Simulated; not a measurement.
# How long does CCSD(T) take for Ta2Se3?

Ta2Se3 has 5 atoms, and is taken here as neutral and with spin multiplicity 1. A run at the CCSD(T)/def2-SVP level (160 basis functions) finished in 3.3 min, on 4 threads of an Arm Neoverse V1, building on an earlier run. Every run below took under five minutes.

Neighbour distances: Ta–Ta 2.38 Å, Ta–Se 2.41 to 2.61 Å, Se–Se 2.40 Å. Single points, run with an electronic-structure code. Settings: no search from other starts; core potential; started from an earlier run. Each run used 4 threads of an Arm Neoverse V1.

| Method | Basis | Energy (hartree) | Correlation energy (hartree) | HOMO–LUMO gap (eV) | Wall time | Notes |
| --- | --- | --- | --- | --- | --- | --- |
| PBE-D4 | def2-SVP (160 functions) | −7316.85536 | – | 0.40 | 4.0 s |  |
| r²SCAN-D4 | def2-TZVP (224 functions) | −7318.76945 | – | 0.71 | 14 s |  |
| HF | def2-TZVP (224 functions) | −7312.29384 | – | 7.41 | 11 s |  |
| PBE0-D4 | def2-SVP (160 functions) | −7316.96185 | – | 2.14 | 7.0 s |  |
| MP2 | def2-TZVP (224 functions) | −7313.85712 | −1.56328 | – | 23 s | 27 frozen orbitals |
| CCSD(T) | def2-SVP (160 functions) | −7312.68184 | −1.31875 | – | 3.3 min | 27 frozen orbitals |

No ratio to PBE-D4/def2-SVP is drawn for the higher levels, because of different settings or a start from an earlier run.

The CCSD(T)/def2-SVP run was launched with `dft run in.yaml --threads 4 --pin off --events-out ev --progress --plain --max-ram 4787MiB`.

Each time is the wall time of a single run on a host shared with other jobs, which makes it rough. The times of the program are those of a development build of December 2026. The results hold for the settings shown, and need not be converged.
